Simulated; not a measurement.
# Be2SeO4 at 3 levels of theory: results, times and hardware

The system is a periodic cell of composition Be2SeO4. A run at the HSE06 level (7 atoms, 6×4×4 k mesh) finished in 36 min, on 1 thread of an Arm Neoverse N1.

Cell: 7 atoms, space group P1, edges of 2.972, 4.432 and 6.668 Å, angles of 96.3°, 100.2° and 93.3°, 12.24 Å³ per atom. Single points, computed with an electronic-structure code. Settings: no spin polarisation. Hardware for each run: 1 thread of an Arm Neoverse N1.
- PBE (plane waves to 420 eV with PAW; 4×4×2 mesh; also forces and stress): 7.9 s; gap 3.50 eV, pressure 0.0 GPa, largest force 0.019 eV/Å
- r²SCAN (plane waves to 500 eV with PAW; 8×6×4 mesh; started from an earlier run; also analysis of states): 88 s; gap 3.83 eV
- HSE06 (plane waves to 420 eV with PAW; 6×4×4 mesh; also forces, stress, bands on a path, DOS and populations): 36 min; gap 4.88 eV, pressure −5.6 GPa, largest force 1.416 eV/Å

No ratio to PBE is drawn for r²SCAN or HSE06, since the runs differ in settings.

The HSE06 run was launched with `dft run input.yaml --threads 1 --pin off --max-ram 2560MiB --backend cpu --events-out ev --progress --plain --runs-dir out`.

Times are wall-clock times, each measured once on a host shared with other jobs, which makes it rough. The times of the program are those of a development build of December 2026. Gaps are read on the k mesh, which can miss the band edges. The results hold for the settings shown, and need not be converged.
